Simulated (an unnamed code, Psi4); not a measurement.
The cost of calculations on CH5BClNO

CH5BClNO has 10 atoms, and is taken here with a charge of −1 and with spin multiplicity 2. A run at the ωB97X-D/def2-SVPD level (150 basis functions) needed 52 s in Psi4, on 1 thread of an AMD EPYC 7R43 (Zen 3).

Neighbour distances include: B–Cl 1.80 Å, C–O 1.41 Å, B–N 1.39 Å, B–C 1.58 Å. Single point, computed with Psi4 1.11. Settings: def2-SVPD (150 functions); unrestricted; density fitting. ωB97X-D took 52 s on 1 thread of an AMD EPYC 7R43 (Zen 3). Result: energy −655.86148 hartree.

The highest filled level lies above zero in at least one run, where the extra charge is then held only by the finite basis.

Another geometry was used too. Neighbour distances include: B–Cl 2.10 Å, C–O 1.43 Å, B–N 1.47 Å, B–C 1.61 Å. Single point, computed with the unnamed code. Settings: def2-SVP (99 functions); unrestricted HF. Result: energy −654.00908 hartree.

The ωB97X-D/def2-SVPD run was launched with:
    python run.py

Times are wall-clock times, each measured once on a host shared with other jobs, which makes it rough. The unnamed code was a development build of December 2026. Results belong to these settings; their convergence is not shown here.
